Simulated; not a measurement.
# CH4BClSi at 2 levels of theory: results, times and hardware

CH4BClSi has 8 atoms, and is taken here as neutral and with spin multiplicity 3, which need not be its ground state. A run at the ωB97M-V/aug-pcseg-2 level (284 basis functions) needed 29 s, on 2 threads of an AMD EPYC 9B14. Every run below took under a minute.

Neighbour distances include: C–Cl 1.71 Å, B–Si 1.89 Å, B–C 1.47 Å, Si–H 1.49 Å. Single points, run with an electronic-structure code. Settings: unrestricted. Hardware for each run: 2 threads of an AMD EPYC 9B14.
- PBE0-D3(BJ)-ATM (def2-TZVPP, 202 functions; also forces): 20 s; energy −814.61609 hartree, dipole 0.57 D
- ωB97M-V (aug-pcseg-2, 284 functions): 29 s; energy −814.88442 hartree

No ratio is drawn from the two times, since the runs differ in settings.

The ωB97M-V/aug-pcseg-2 run was launched with `dft run in.yaml --threads 2 --pin off --events-out ev --progress --plain --max-ram 4352MiB`.

Each time is the wall time of a single run on a host shared with other jobs, which makes it rough. The times of the program are those of a development build of December 2026. Unless noted, its times include a search for a lower state from other starts. Results belong to these settings; their convergence is not shown here.
